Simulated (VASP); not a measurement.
# How long does r²SCAN take for Cs4?

The system is a slab of composition Cs4. A run at the r²SCAN level (4 atoms, 6×5×1 k mesh) needed 42 min in VASP, with 1 MPI rank on an AMD EPYC (Zen 5).

Cell: 4 atoms, edges of 5.584, 7.897 and 23.376 Å, angles of 90°. Single points with forces and stress, run with VASP 6.6.1. Settings: no spin polarisation.
- PBE (plane waves to 600 eV with PAW (Cs_sv); 4×3×1 mesh): 5.1 min with 1 MPI rank on an Intel Xeon Platinum 8259CL (Cascade Lake); no gap, largest force 0.019 eV/Å
- r²SCAN (plane waves to 520 eV with PAW (Cs_sv); 6×5×1 mesh; also fields on a grid): 42 min with 1 MPI rank on an AMD EPYC (Zen 5); no gap, largest force 0.007 eV/Å

No ratio is drawn from the two times, since the runs differ in hardware and settings. The time of r²SCAN includes a first step with PBE, which took 4.1 min.

Each step of the r²SCAN run was launched with `mpirun -np 1 vasp_std > vasp.out`.

Times are wall-clock times, each measured once on a shared host, where other jobs can slow it. The results hold for the settings shown, and need not be converged.
